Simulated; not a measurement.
CH3AlOSb: results and run times by method

CH3AlOSb (SMILES O=[CH][AlH][SbH-]) has 7 atoms, and is taken here with a charge of −1 and with spin multiplicity 1. A run at the r²SCAN-D4/def2-SVPD level (123 basis functions) finished in 2.5 s, on 2 threads of an Intel Xeon Platinum 8488C (Sapphire Rapids). Every run below took under ten seconds.

Neighbour distances include: Al–Sb 2.47 Å, Al–C 2.03 Å, C–O 1.20 Å, Sb–H 1.52 Å. Single points, computed with an electronic-structure code. Hardware for each run: 2 threads of an Intel Xeon Platinum 8488C (Sapphire Rapids).

Method     Basis                      Energy (hartree)  HOMO–LUMO gap (eV)  Wall time  Notes
r²SCAN-D4  def2-SVPD (123 functions)  −597.62208        0.68                2.5 s      no search from other starts; core potential
HF         STO-3G (49 functions)      −6603.10836       –                   0.38 s

No cost ratio is given, since the runs differ in settings. The highest filled level lies above zero in at least one run, where the extra charge is then held only by the finite basis.

The r²SCAN-D4/def2-SVPD run was launched with:
    dft run input.yaml --threads 2 --pin off --max-ram 4350MiB --events-out events.jsonl --progress --plain --runs-dir runs

Times are wall-clock times, each measured once on a shared host, where other jobs can slow it. The times of the program are those of a development build of December 2026. Unless noted, its times include a search for a lower state from other starts. The results hold for the settings shown, and need not be converged.
